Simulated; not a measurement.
# Timings for CH3NS: HF and r²SCAN

CH3NS (SMILES C1NS1) has 6 atoms, and is taken here as neutral and with spin multiplicity 1. A run at the r²SCAN-D4/def2-SVP level (61 basis functions) needed 1.1 s, on 1 thread of an Arm Neoverse V2. Every run below took under ten seconds.

Neighbour distances include: N–S 1.75 Å, C–S 1.78 Å, C–N 1.42 Å, N–H 1.02 Å. Single points, run with an electronic-structure code. Each one ran with 1 thread of an Arm Neoverse V2.
- r²SCAN-D4 (def2-SVP, 61 functions; no search from other starts): 1.1 s; energy −492.51122 hartree
- HF (STO-3G, 22 functions): 0.08 s; energy −485.99435 hartree

No ratio is drawn from the two times, since the runs differ in settings.

The r²SCAN-D4/def2-SVP run was launched with `dft run input.yaml --threads 1 --pin off --max-ram 2610MiB --events-out events.jsonl --progress --plain --runs-dir runs`.

Times are wall-clock times, each measured once on a host shared with other jobs, which makes it rough. The program was a development build of December 2026, and later builds may differ in speed. Unless noted, its times include a search for a lower state from other starts. Results belong to these settings; their convergence is not shown here.
